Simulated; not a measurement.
# What HF and B3LYP5 cost for HfH4SO3

HfH4SO3 has 9 atoms, and is taken here with a charge of +1 and with spin multiplicity 2. A run at the B3LYP5/def2-TZVPP level (247 basis functions) finished in 32 s, on 4 threads of an Arm Neoverse V2.

Neighbour distances: Hf–S 2.48 Å, Hf–O 1.92 Å, S–H 1.35 Å, O–H 0.95 Å. Single points, run with an electronic-structure code. Each run used 4 threads of an Arm Neoverse V2.

| Method | Basis | Energy (hartree) | Wall time | Notes |
| --- | --- | --- | --- | --- |
| HF | x2c-TZVPPall (288 functions) | −15700.90943 | 10 s | unrestricted; no search from other starts |
| B3LYP5 | def2-TZVPP (247 functions) | −674.16800 | 32 s | restricted open-shell; core potential; also forces |

No cost ratio is given, since the runs differ in settings.

The B3LYP5/def2-TZVPP run was launched with `dft run in.yaml --threads 4 --pin off --events-out ev --progress --plain --max-ram 10444MiB`.

Times are wall-clock times, each measured once on a host shared with other jobs, which makes it rough. The times of the program are those of a development build of December 2026. Unless noted, its times include a search for a lower state from other starts. The results hold for the settings shown, and need not be converged.
